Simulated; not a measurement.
# Timings for C4Ge2: PBE, B3LYP and more

C4Ge2 has 6 atoms, and is taken here with a charge of +1 and with spin multiplicity 2. A run at the B3LYP-D4/def2-TZVP level (220 basis functions) needed 24 s, on 4 threads of an Arm Neoverse V2, building on an earlier run. Every run below took under a minute.

Neighbour distances: Ge–C 1.98 Å, C–C 1.26 Å. Single points, computed with an electronic-structure code. Settings: def2-TZVP (220 functions); unrestricted; no search from other starts. Hardware for each run: 4 threads of an Arm Neoverse V2.
- PBE-D4 (started from an earlier run): 5.5 s; energy −4305.14724 hartree
- B3LYP-D4 (started from an earlier run): 24 s; energy −4306.04259 hartree
- PBE0-D4: 28 s; energy −4305.22449 hartree

No ratio to PBE-D4 is drawn for B3LYP-D4 or PBE0-D4, because of different settings or a start from an earlier run.

The B3LYP-D4 run was launched with `dft run in.yaml --threads 4 --pin off --events-out ev --progress --plain --max-ram 4787MiB`.

Each time is the wall time of a single run on a host shared with other jobs, which makes it rough. The times of the program are those of a development build of December 2026. Results belong to these settings; their convergence is not shown here.
